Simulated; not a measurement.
# How long does CCSD(T) take for AlSi2H3F2?

AlSi2H3F2 (SMILES [F][Al]([F])[SiH]=[SiH2]) has 8 atoms, and is taken here as neutral and with spin multiplicity 1. A run at the CCSD(T)/def2-SVP level (97 basis functions) finished in 7.5 s, on 1 thread of an Intel Xeon 6975P-C (Granite Rapids). Every run below took under a minute.

Neighbour distances: Si–Si 2.22 Å, Al–Si 2.40 Å, Al–F 1.68 Å, Si–H 1.50 to 1.51 Å. Single points, computed with an electronic-structure code. Each run used 1 thread of an Intel Xeon 6975P-C (Granite Rapids).

| Method | Basis | Energy (hartree) | Correlation energy (hartree) | HOMO–LUMO gap (eV) | Dipole (D) | Wall time | Notes |
| --- | --- | --- | --- | --- | --- | --- | --- |
| PBE0 | def2-TZVPD (236 functions) | −1022.58258 | – | 4.07 | 3.27 | 11 s | also forces |
| MP2 | def2-TZVPP (230 functions) | −1021.43890 | −0.81399 | – | – | 9.0 s | 17 frozen orbitals |
| CCSD(T) | def2-SVP (97 functions) | −1020.75906 | −0.68210 | – | – | 7.5 s | 17 frozen orbitals |

No ratio to PBE0/def2-TZVPD is drawn for MP2/def2-TZVPP or CCSD(T)/def2-SVP, since the runs differ in settings.

The CCSD(T)/def2-SVP run was launched with `dft run input.yaml --threads 1 --pin off --max-ram 2610MiB --events-out events.jsonl --progress --plain --runs-dir runs`.

Each time is the wall time of a single run on a host shared with other jobs, which makes it rough. The times of the program are those of a development build of December 2026. Unless noted, its times include a search for a lower state from other starts. Results belong to these settings; their convergence is not shown here.
